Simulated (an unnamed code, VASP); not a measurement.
# How long does HSE06 take for Bi2?

The system is a slab of composition Bi2. A run at the HSE06 level (2 atoms, 6×6×1 k mesh) finished in 24 s in the unnamed code, on one NVIDIA H100 GPU and 2 threads of an AMD EPYC 7R13 (Zen 3).

Cell: 2 atoms, edges of 4.315, 4.315 and 27.053 Å, angles of 90°, 90° and 120°. Single points with forces and stress, computed with the unnamed code. Settings: no spin polarisation.

| Method | Basis | k mesh | Gap (eV) | Largest force (eV/Å) | Wall time | Hardware | Notes |
| --- | --- | --- | --- | --- | --- | --- | --- |
| PBE | PAW, 420 eV | 6×6×1 | 0.59 | 0.222 | 1.8 s | 4 threads, Arm Neoverse V2 | also fields on a grid |
| r²SCAN | PAW, 500 eV | 12×12×1 | 0.88 | 0.015 | 14 s | 2 threads, AMD EPYC 7R13 (Zen 3) | also bands on a path |
| HF | PAW, 420 eV | 6×6×1 | 5.07 | 0.363 | 88 s | 1 × NVIDIA H100 + 2 threads, AMD EPYC 7R13 (Zen 3) | also bands on a path and fields on a grid |
| HSE06 | PAW, 420 eV | 6×6×1 | 1.03 | 0.113 | 24 s | 1 × NVIDIA H100 + 2 threads, AMD EPYC 7R13 (Zen 3) | also bands on a path |
| PBE0 | PAW, 420 eV | 6×6×1 | 1.59 | 0.122 | 42 s | 1 × NVIDIA H100 + 2 threads, AMD EPYC 7R13 (Zen 3) | also bands on a path and fields on a grid |

No ratio to PBE is drawn for r²SCAN, HSE06 or PBE0, since the runs differ in hardware and settings. The gap is 0.44 eV wider with HSE06 than with PBE.

The cell is the same as above. Single points with forces and stress, computed with VASP 6.6.1. Settings: plane waves to 520 eV with PAW (Bi_d); a 6×6×1 k mesh; no spin polarisation.

| Method | Gap (eV) | Largest force (eV/Å) |
| --- | --- | --- |
| PBE | – | 0.239 |
| r²SCAN | 0.86 | 0.021 |
| HSE06 | 1.01 | 0.079 |

The starting cell is the same as above. Relaxation of the atoms and part of the cell, computed with the unnamed code. Settings: plane waves to 420 eV with PAW; a 6×6×1 k mesh; no spin polarisation. HSE06 took 2.8 min on one NVIDIA H100 GPU and 2 threads of an AMD EPYC 7R13 (Zen 3). Result: gap 1.04 eV.

Another structure of this composition, at the start: 2 atoms, edges of 4.350, 4.350 and 27.053 Å, angles of 90°, 90° and 120°. Relaxations of the atoms and part of the cell, run with the unnamed code. Settings: a 6×6×1 k mesh; no spin polarisation. Each run used one NVIDIA H100 GPU and 2 threads of an AMD EPYC 7R13 (Zen 3).

| Method | Basis | Gap (eV) | Wall time |
| --- | --- | --- | --- |
| LDA | PAW, 420 eV | 0.56 | 22 s |
| r²SCAN | PAW, 500 eV | 0.88 | 29 s |

No cost ratio is given, since the runs differ in settings.

Each step of the HSE06 (VASP) run was launched with `mpirun -np 1 vasp_std > vasp.out`.

Times are wall-clock times, each measured once on a host shared with other jobs, which makes it rough. Other jobs may have used the GPU too. The unnamed code was a development build of December 2026, and later builds may differ in speed. Gaps lie between the cell's highest filled and lowest empty level on the k mesh. The results hold for the settings shown, and need not be converged.
